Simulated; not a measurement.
# How long does HSE06 take for CaGa47N48?

The system is a supercell of composition CaGa47N48 with a charge of +1 per cell. A relaxation of the atoms at the HSE06 level (96 atoms, 1×1×1 shifted k mesh) needed 6.7 min, on one NVIDIA GB300 GPU and 8 threads of an Arm Neoverse V2.

Starting cell: 96 atoms, edges of 9.548, 11.025 and 10.371 Å, angles of 90°, 11.37 Å³ per atom. Relaxation of the atoms, computed with an electronic-structure code. Further output: populations and analysis of states. Settings: plane waves to 420 eV with PAW; a 1×1×1 shifted k mesh; spin-polarised; symmetry off. HSE06 took 6.7 min on one NVIDIA GB300 GPU and 8 threads of an Arm Neoverse V2. Result: gap 0.96 eV, net moment 2.00 μB.

At one k point in this cell, the results of HSE06 may be off.

Starting cell: 96 atoms, edges of 9.548, 11.025 and 10.371 Å, angles of 90°, 11.37 Å³ per atom. Its atoms' positions may differ from those above. Relaxation of the atoms, computed with an electronic-structure code. Further output: populations. Settings: plane waves to 420 eV with PAW; a 1×1×1 shifted k mesh; spin-polarised; symmetry off. PBEsol took 19 s on one NVIDIA GB300 GPU and 8 threads of an Arm Neoverse V2. Result: gap 0.04 eV, net moment 1.76 μB.

The HSE06 run was launched with `dft run in.yaml --threads 8 --pin off --max-ram 118750MiB --runs-dir r --events-out ev --progress --plain --backend cuda --devices 0,`.

Times are wall-clock times, each measured once on a host shared with other jobs, which makes it rough. Other jobs may have used the GPU too. The times of the program are those of a development build of December 2026. With spin, its times can include a search for a lower state. Gaps lie between the cell's highest filled and lowest empty level on the k mesh. Results belong to these settings; their convergence is not shown here.
